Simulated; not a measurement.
# The cost of calculations on Si2NH5F2

Si2NH5F2 (SMILES N[SiH](F)[SiH2]F) has 10 atoms, and is taken here as neutral and with spin multiplicity 1. A run at the CCSD(T)/def2-TZVPP level (247 basis functions) finished in 3.2 min, on 4 threads of an Arm Neoverse V1.

Neighbour distances include: Si–Si 2.35 Å, Si–F 1.61 Å, Si–N 1.70 Å, Si–H 1.48 to 1.49 Å. Single points, computed with an electronic-structure code. Each run used 4 threads of an Arm Neoverse V1.

| Method | Basis | Energy (hartree) | Correlation energy (hartree) | HOMO–LUMO gap (eV) | Dipole (D) | Wall time | Notes |
| --- | --- | --- | --- | --- | --- | --- | --- |
| PBE-D4 | def2-TZVPP (247 functions) | −836.16619 | – | 5.03 | 1.64 | 2.7 s | also forces |
| r²SCAN-D4 | def2-TZVPP (247 functions) | −836.55990 | – | 5.65 | 1.63 | 5.5 s | also forces |
| B3LYP-D4 | def2-TZVPP (247 functions) | −836.78283 | – | 6.85 | 1.63 | 5.5 s | also forces |
| PBE0-D4 | def2-TZVPP (247 functions) | −836.22808 | – | 7.27 | – | 3.5 s |  |
| ωB97X-V | def2-TZVPP (247 functions) | −836.54758 | – | 11.69 | – | 9.0 s |  |
| B2PLYP | def2-TZVPP (247 functions) | −836.33658 | – | – | – | 6.5 s | 13 frozen orbitals |
| MP2 | def2-QZVPP (461 functions) | −835.47609 | −1.03704 | – | – | 22 s | 13 frozen orbitals |
| CCSD(T) | def2-TZVPP (247 functions) | −835.42805 | −1.02021 | – | – | 3.2 min | 13 frozen orbitals |

At the same numerical settings on the same kind of machine, r²SCAN-D4/def2-TZVPP took about 2.1 times as long as PBE-D4/def2-TZVPP, and B3LYP-D4/def2-TZVPP about 2.1 times. No ratio to PBE-D4/def2-TZVPP is drawn for the other higher levels, since the runs differ in settings.

The CCSD(T)/def2-TZVPP run was launched with `dft run in.yaml --threads 4 --pin off --events-out ev --progress --plain --max-ram 10444MiB`.

Times are wall-clock times, each measured once on a host shared with other jobs, which makes it rough. The program was a development build of December 2026, and later builds may differ in speed. Unless noted, its times include a search for a lower state from other starts. Results belong to these settings; their convergence is not shown here.
